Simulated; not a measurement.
SnSiNH7O3: results and run times by method

SnSiNH7O3 (SMILES [NH3+][Sn-]([OH])[SiH](O)O) has 13 atoms, and is taken here as neutral and with spin multiplicity 3, which need not be its ground state. A run at the PBE0/def2-SVPD level (201 basis functions) needed 8.1 s, on 2 threads of an AMD EPYC 9R45 (Zen 5). Every run below took under ten seconds.

Neighbour distances include: Sn–Si 2.68 Å, Sn–O 2.10 Å, Sn–N 2.37 Å, Si–O 1.66 to 1.71 Å. Single point, computed with an electronic-structure code. Settings: def2-SVPD (201 functions); unrestricted; core potential. PBE0 took 8.1 s on 2 threads of an AMD EPYC 9R45 (Zen 5). Result: energy −787.76658 hartree.

Another geometry was used too. Neighbour distances include: Sn–Si 2.63 Å, Sn–O 2.09 Å, Sn–N 2.49 Å, Si–O 1.64 to 1.67 Å. Single point, computed with an electronic-structure code. Settings: def2-SVP (135 functions); unrestricted; no search from other starts; core potential. r²SCAN-D4 took 2.8 s on 2 threads of an AMD EPYC 9R45 (Zen 5). Result: energy −788.04990 hartree.

The PBE0/def2-SVPD run was launched with:
    dft run input.yaml --threads 2 --pin off --max-ram 4350MiB --events-out events.jsonl --progress --plain --runs-dir runs

Each time is the wall time of a single run on a host shared with other jobs, which makes it rough. The program was a development build of December 2026, and later builds may differ in speed. Unless noted, its times include a search for a lower state from other starts. The results hold for the settings shown, and need not be converged.
